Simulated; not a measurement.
# Timings for GaBNH4: HF and r²SCAN

GaBNH4 (SMILES [BH2][Ga+][NH2]) has 7 atoms, and is taken here with a charge of +1 and with spin multiplicity 1. A run at the r²SCAN-D4/def2-SVP level (80 basis functions) took 1.9 s, on 1 thread of an Arm Neoverse V2.

Neighbour distances: Ga–N 1.81 Å, Ga–B 2.13 Å, N–H 1.02 Å, B–H 1.17 Å. Single points, computed with an electronic-structure code. Each run used 1 thread of an Arm Neoverse V2.
- r²SCAN-D4 (def2-SVP, 80 functions; no search from other starts): 1.9 s; energy −2006.19114 hartree
- HF (STO-3G, 32 functions): 0.18 s; energy −1981.12874 hartree

No cost ratio is given, since the runs differ in settings.

The r²SCAN-D4/def2-SVP run was launched with `dft run input.yaml --threads 1 --pin off --max-ram 2610MiB --events-out events.jsonl --progress --plain --runs-dir runs`.

Each time is the wall time of a single run on a shared host, where other jobs can slow it. The times of the program are those of a development build of December 2026. Unless noted, its times include a search for a lower state from other starts. Results belong to these settings; their convergence is not shown here.
